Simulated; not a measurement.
# How long does CCSD(T) take for CuGeO?

CuGeO (SMILES [O]=[Ge+][Cu]) has 3 atoms, and is taken here with a charge of +1 and with spin multiplicity 1. A run at the CCSD(T)/def2-TZVPP level (143 basis functions) took 12 s, on 2 threads of an Intel Xeon Platinum 8259CL (Cascade Lake). Every run below took under a minute.

Neighbour distances: Cu–Ge 2.27 Å, Ge–O 1.60 Å. Single points, computed with an electronic-structure code. Hardware for each run: 2 threads of an Intel Xeon Platinum 8259CL (Cascade Lake).

| Method | Basis | Energy (hartree) | Correlation energy (hartree) | HOMO–LUMO gap (eV) | Wall time | Notes |
| --- | --- | --- | --- | --- | --- | --- |
| PBE0 | def2-TZVPD (142 functions) | −3791.91515 | – | 5.82 | 3.6 s | also forces |
| CCSD(T) | def2-TZVPP (143 functions) | −3790.16932 | −1.23396 | – | 12 s | 15 frozen orbitals |

No cost ratio is given, since the runs differ in settings.

Another geometry was used too. Neighbour distances: Cu–Ge 2.37 Å, Ge–O 1.56 Å. Single point, run with an electronic-structure code. Settings: def2-SVP (77 functions); no search from other starts. r²SCAN-D4 took 1.2 s on 2 threads of an Intel Xeon Platinum 8259CL (Cascade Lake). Result: energy −3791.84428 hartree, HOMO–LUMO gap 3.63 eV.

The CCSD(T)/def2-TZVPP run was launched with `dft run input.yaml --threads 2 --pin off --max-ram 4350MiB --events-out events.jsonl --progress --plain --runs-dir runs`.

Each time is the wall time of a single run on a host shared with other jobs, which makes it rough. The program was a development build of December 2026, and later builds may differ in speed. Unless noted, its times include a search for a lower state from other starts. Results belong to these settings; their convergence is not shown here.
